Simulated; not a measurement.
# How long does CCSD(T) take for C2H6Sn?

C2H6Sn (SMILES C[CH2][SnH]) has 9 atoms, and is taken here as neutral and with spin multiplicity 1. A run at the CCSD(T)/def2-TZVP level (148 basis functions) took 39 s, on 2 threads of an Intel Xeon at 2.5 GHz (Skylake/Cascade Lake).

Neighbour distances: Sn–C 2.24 Å, C–C 1.53 Å, Sn–H 1.81 Å, C–H 1.11 to 1.12 Å. Single points, computed with an electronic-structure code. Settings: core potential. Each run used 2 threads of an Intel Xeon at 2.5 GHz (Skylake/Cascade Lake).

| Method | Basis | Energy (hartree) | Correlation energy (hartree) | HOMO–LUMO gap (eV) | Dipole (D) | Wall time | Notes |
| --- | --- | --- | --- | --- | --- | --- | --- |
| PBE0 | def2-TZVPD (184 functions) | −294.01831 | – | 3.46 | 0.67 | 7.2 s | also forces |
| CCSD(T) | def2-TZVP (148 functions) | −293.27576 | −0.70618 | – | – | 39 s | 6 frozen orbitals |

No cost ratio is given, since the runs differ in settings.

Another geometry was used too. Neighbour distances: Sn–C 2.27 Å, C–C 1.53 Å, Sn–H 1.82 Å, C–H 1.09 to 1.10 Å. Single point, run with an electronic-structure code. Settings: def2-SVP (84 functions); no search from other starts; core potential. r²SCAN-D4 took 1.8 s on 2 threads of an Intel Xeon at 2.5 GHz (Skylake/Cascade Lake). Result: energy −294.04442 hartree.

The CCSD(T)/def2-TZVP run was launched with `dft run input.yaml --threads 2 --pin off --max-ram 4350MiB --events-out events.jsonl --progress --plain --runs-dir runs`.

Each time is the wall time of a single run on a shared host, where other jobs can slow it. The times of the program are those of a development build of December 2026. Unless noted, its times include a search for a lower state from other starts. The results hold for the settings shown, and need not be converged.
